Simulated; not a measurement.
# Timings for Cu4O: PBE, CCSD(T) and more

Cu4O has 5 atoms, and is taken here with a charge of +1 and with spin multiplicity 4, which need not be its ground state. A run at the CCSD(T)/def2-SVP level (138 basis functions) needed 1.9 min, on 4 threads of an Intel Xeon Platinum 8259CL (Cascade Lake), building on an earlier run.

Neighbour distances: Cu–Cu 2.38 to 2.88 Å, Cu–O 1.88 to 1.94 Å. Single points, computed with an electronic-structure code. Settings: unrestricted; no search from other starts. Hardware for each run: 4 threads of an Intel Xeon Platinum 8259CL (Cascade Lake).

| Method | Basis | Energy (hartree) | Correlation energy (hartree) | Wall time | Notes |
| --- | --- | --- | --- | --- | --- |
| LDA | def2-TZVP (211 functions) | −6625.53907 | – | 9.0 s | started from an earlier run |
| PBE-D4 | def2-TZVP (211 functions) | −6636.06608 | – | 17 s | started from an earlier run |
| r²SCAN-D4 | def2-TZVP (211 functions) | −6637.01505 | – | 38 s | started from an earlier run |
| HF | STO-3G (77 functions) | −6555.74780 | – | 17 s |  |
| PBE0-D4 | def2-TZVP (211 functions) | −6636.01352 | – | 31 s | started from an earlier run |
| ωB97X-V | def2-TZVP (211 functions) | −6636.37037 | – | 67 s | started from an earlier run |
| MP2 | def2-TZVP (211 functions) | −6632.22022 | −1.82587 | 51 s | 37 frozen orbitals; started from an earlier run |
| CCSD(T) | def2-SVP (138 functions) | −6630.68159 | −1.29496 | 1.9 min | 37 frozen orbitals; started from an earlier run |

No ratio to PBE-D4/def2-TZVP is drawn for the higher levels, because of different settings or a start from an earlier run. ⟨S²⟩ of the unrestricted determinant reaches 8.74, against 3.75 for a pure spin state. The T1 diagnostic reaches 0.051, so coupled cluster is less dependable here than usual.

The CCSD(T)/def2-SVP run was launched with `dft run in.yaml --threads 4 --pin off --events-out ev --progress --plain --max-ram 4787MiB`.

Each time is the wall time of a single run on a host shared with other jobs, which makes it rough. The program was a development build of December 2026, and later builds may differ in speed. Results belong to these settings; their convergence is not shown here.
